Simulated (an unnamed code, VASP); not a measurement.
# What HSE06 cost for Zn8Al12N12O8

The system is an interface cell of composition Zn8Al12N12O8. A run at the HSE06 level (40 atoms, 3×4×1 k mesh) needed 29 s in the unnamed code, on one NVIDIA H100 GPU and 5 threads of an AMD EPYC 7R13 (Zen 3).

Cell: 40 atoms, edges of 5.169, 3.230 and 27.007 Å, angles of 90°. Single points with forces, populations and analysis of states, run with the unnamed code. Settings: a 3×4×1 k mesh; no spin polarisation. Each one ran with one NVIDIA H100 GPU and 5 threads of an AMD EPYC 7R13 (Zen 3).
- r²SCAN (plane waves to 500 eV with PAW): 3.9 s; gap 1.80 eV, largest force 0.169 eV/Å
- HSE06 (plane waves to 420 eV with PAW; also fields on a grid): 29 s; gap 2.77 eV, largest force 0.241 eV/Å

No ratio is drawn from the two times, since the runs differ in settings.

Another structure of this composition: 40 atoms, edges of 4.984, 3.114 and 27.829 Å, angles of 90°. Single points with forces and stress, computed with VASP 6.6.1. Settings: no spin polarisation.
- PBEsol (plane waves to 520 eV with PAW (Al, N, O, Zn); 4×6×1 mesh): gap 1.40 eV, largest force 0.051 eV/Å
- r²SCAN (plane waves to 580 eV with PAW (Al, N, O, Zn); 3×4×1 mesh): gap 1.87 eV, largest force 0.246 eV/Å

The HSE06 run was launched with `dft run in.yaml --threads 5 --pin off --max-ram 38950MiB --runs-dir r --events-out ev --progress --plain --backend cuda --devices 0, --max-vram 37GiB`.

Each time is the wall time of a single run on a host shared with other jobs, which makes it rough. Other jobs may have used the GPU too. The unnamed code was a development build of December 2026, and later builds may differ in speed. Gaps lie between the cell's highest filled and lowest empty level on the k mesh. Results belong to these settings; their convergence is not shown here.
